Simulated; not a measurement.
# What LDA and CCSD(T) cost for CH4AlBrO2

CH4AlBrO2 (SMILES C[O][Al]([OH])[Br]) has 9 atoms, and is taken here as neutral and with spin multiplicity 1. A run at the CCSD(T)/def2-TZVPP level (239 basis functions) took 1.7 min, on 4 threads of an Intel Xeon at 2.6 GHz. Every run below took under five minutes.

Neighbour distances include: Al–Br 2.25 Å, Al–O 1.67 to 1.68 Å, C–O 1.40 Å, O–H 0.96 Å. Single points, run with an electronic-structure code. Hardware for each run: 4 threads of an Intel Xeon at 2.6 GHz.

| Method | Basis | Energy (hartree) | Correlation energy (hartree) | HOMO–LUMO gap (eV) | Dipole (D) | Wall time | Notes |
| --- | --- | --- | --- | --- | --- | --- | --- |
| LDA | def2-TZVPP (239 functions) | −3001.75076 | – | 5.15 | – | 1.1 s |  |
| revPBE-D4 | def2-TZVPP (239 functions) | −3007.48698 | – | 5.36 | – | 1.7 s |  |
| B97M-V | def2-TZVPP (239 functions) | −3007.24530 | – | 5.91 | – | 6.5 s |  |
| r²SCAN-D4 | def2-TZVPP (239 functions) | −3007.67848 | – | 6.07 | 0.29 | 3.4 s | also forces |
| HSE06-D4 | def2-TZVPP (239 functions) | −3007.18525 | – | 6.89 | – | 2.7 s |  |
| PBE0-D4 | def2-TZVPP (239 functions) | −3007.19617 | – | 7.67 | – | 2.6 s |  |
| ωB97X-V | def2-TZVPP (239 functions) | −3007.47492 | – | 12.11 | – | 6.0 s |  |
| B2PLYP | def2-TZVPP (239 functions) | −3007.18669 | – | – | – | 4.2 s | 17 frozen orbitals |
| MP2 | def2-QZVPP (450 functions) | −3005.97258 | −1.37055 | – | – | 16 s | 17 frozen orbitals |
| RPA@PBE | def2-TZVPP (239 functions) | −3006.01365 | −1.53919 | – | – | 5.0 s | 17 frozen orbitals |
| CCSD(T) | def2-TZVPP (239 functions) | −3005.58969 | −1.05373 | – | – | 1.7 min | 17 frozen orbitals |

On like hardware and at like settings, B2PLYP/def2-TZVPP took about 4.0 times as long as LDA/def2-TZVPP, RPA@PBE/def2-TZVPP about 4.7 times and CCSD(T)/def2-TZVPP about 95 times. No ratio to LDA/def2-TZVPP is drawn for r²SCAN-D4/def2-TZVPP or MP2/def2-QZVPP, since the runs differ in settings.

The CCSD(T)/def2-TZVPP run was launched with `dft run in.yaml --threads 4 --pin off --events-out ev --progress --plain --max-ram 10444MiB`.

Times are wall-clock times, each measured once on a host shared with other jobs, which makes it rough. The program was a development build of December 2026, and later builds may differ in speed. Unless noted, its times include a search for a lower state from other starts. Results belong to these settings; their convergence is not shown here.
